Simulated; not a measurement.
# Timings for CH4BFIn: HF and r²SCAN

CH4BFIn has 8 atoms, and is taken here with a charge of +1 and with spin multiplicity 1. A run at the r²SCAN-D4/def2-SVP level (88 basis functions) finished in 1.0 s, on 1 thread of an Intel Xeon 6975P-C (Granite Rapids). Every run below took under ten seconds.

Neighbour distances: B–C 1.39 Å, F–H 0.94 Å, C–H 1.09 Å, B–H 1.15 Å. No bond of normal length joins CH3B, HF and In, which come within 2.76 Å. Single points, run with an electronic-structure code. Each run used 1 thread of an Intel Xeon 6975P-C (Granite Rapids).
- r²SCAN-D4 (def2-SVP, 88 functions; no search from other starts; core potential): 1.0 s; energy −354.91122 hartree, HOMO–LUMO gap 3.72 eV
- HF (STO-3G, 46 functions): 0.36 s; energy −5844.74600 hartree

No ratio is drawn from the two times, since the runs differ in settings.

The r²SCAN-D4/def2-SVP run was launched with `dft run input.yaml --threads 1 --pin off --max-ram 2610MiB --events-out events.jsonl --progress --plain --runs-dir runs`.

Times are wall-clock times, each measured once on a host shared with other jobs, which makes it rough. The program was a development build of December 2026, and later builds may differ in speed. Unless noted, its times include a search for a lower state from other starts. The results hold for the settings shown, and need not be converged.
